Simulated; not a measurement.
# C3H3AlSe at 2 levels of theory: results, times and hardware

C3H3AlSe has 8 atoms, and is taken here as neutral and with spin multiplicity 1. A run at the r²SCAN-D4/def2-SVP level (107 basis functions) took 3.6 s, on 2 threads of an Intel Xeon at 2.5 GHz (Skylake/Cascade Lake).

Neighbour distances include: Al–Se 2.61 Å, C–Se 1.80 Å, Al–C 2.01 Å, C–C 1.20 Å. No bond of normal length joins C2H2 and CHAlSe, which come within 2.73 Å. Single points, computed with an electronic-structure code. Each run used 2 threads of an Intel Xeon at 2.5 GHz (Skylake/Cascade Lake).

| Method | Basis | Energy (hartree) | HOMO–LUMO gap (eV) | Wall time | Notes |
| --- | --- | --- | --- | --- | --- |
| r²SCAN-D4 | def2-SVP (107 functions) | −2759.38835 | 1.37 | 3.6 s | no search from other starts |
| HF | STO-3G (45 functions) | −2726.30844 | – | 0.92 s |  |

No cost ratio is given, since the runs differ in settings.

The r²SCAN-D4/def2-SVP run was launched with `dft run input.yaml --threads 2 --pin off --max-ram 4350MiB --events-out events.jsonl --progress --plain --runs-dir runs`.

Times are wall-clock times, each measured once on a shared host, where other jobs can slow it. The program was a development build of December 2026, and later builds may differ in speed. Unless noted, its times include a search for a lower state from other starts. The results hold for the settings shown, and need not be converged.
